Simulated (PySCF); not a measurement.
# How long does ωB97X take for C3H3NdO2?

C3H3NdO2 has 9 atoms, and is taken here with a charge of +1 and with spin multiplicity 1. A run at the ωB97X level (116 basis functions) finished in 7.9 s in PySCF, on 2 threads of an Arm Neoverse V2, building on an earlier run. Every run below took under ten seconds.

Neighbour distances include: Nd–O 2.31 Å, Nd–C 3.34 Å, C–O 1.27 Å, C–C 1.40 Å. Single points with forces, computed with PySCF 2.14.0. Settings: Nd lcecp-0-SVP with ECP50, O def2-SVP, C def2-SVP, H def2-SVP (116 functions); density fitting; 4 f electrons in the core, outside the multiplicity; started from an earlier run. Hardware for each run: 2 threads of an Arm Neoverse V2.
- revPBE: 6.5 s; energy −293.99538 hartree, HOMO–LUMO gap 3.17 eV
- ωB97X: 7.9 s; energy −293.96752 hartree, HOMO–LUMO gap 8.95 eV

No cost ratio is given, because of a start from an earlier run.

The ωB97X run was launched with `OMP_NUM_THREADS=2 python run.py`.

Times are wall-clock times, each measured once on a host shared with other jobs, which makes it rough. Results belong to these settings; their convergence is not shown here.
